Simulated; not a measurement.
# Si16Bi at 5 levels of theory: results, times and hardware

Si16Bi has 17 atoms, and is taken here as neutral and with spin multiplicity 2. A run at the RPA@PBE/def2-SVP level (314 basis functions) needed 5.5 s, on one NVIDIA H100 GPU and 2 threads of an AMD EPYC 7R13 (Zen 3), building on an earlier run. Every run below took under ten seconds.

Neighbour distances: Si–Bi 2.68 Å, Si–Si 2.30 to 2.72 Å. Single points, run with an electronic-structure code. Settings: unrestricted; no search from other starts; core potential; started from an earlier run. Each run used one NVIDIA H100 GPU and 2 threads of an AMD EPYC 7R13 (Zen 3).

| Method | Basis | Energy (hartree) | Correlation energy (hartree) | Wall time | Notes |
| --- | --- | --- | --- | --- | --- |
| PBE-D4 | def2-SVP (314 functions) | −4842.98901 | – | 6.0 s |  |
| r²SCAN-D4 | def2-TZVP (642 functions) | −4846.47615 | – | 9.6 s | density fitting |
| PBE0-D4 | def2-SVP (314 functions) | −4843.32548 | – | 9.5 s |  |
| MP2 | def2-SVP (314 functions) | −4836.49355 | −1.74903 | 4.4 s | 84 frozen orbitals |
| RPA@PBE | def2-SVP (314 functions) | −4837.24743 | −2.67096 | 5.5 s | 84 frozen orbitals |

No ratio to PBE-D4/def2-SVP is drawn for the higher levels, because of different settings or a start from an earlier run. ⟨S²⟩ of the unrestricted determinant reaches 1.56, against 0.75 for a pure spin state.

The RPA@PBE/def2-SVP run was launched with `dft run in.yaml --threads 2 --pin off --events-out ev --progress --plain --max-ram 22528MiB --backend cuda --devices 0, --max-vram 18GiB`.

Times are wall-clock times, each measured once on a host shared with other jobs, which makes it rough. Other jobs may have used the GPU too. The times of the program are those of a development build of December 2026. Results belong to these settings; their convergence is not shown here.
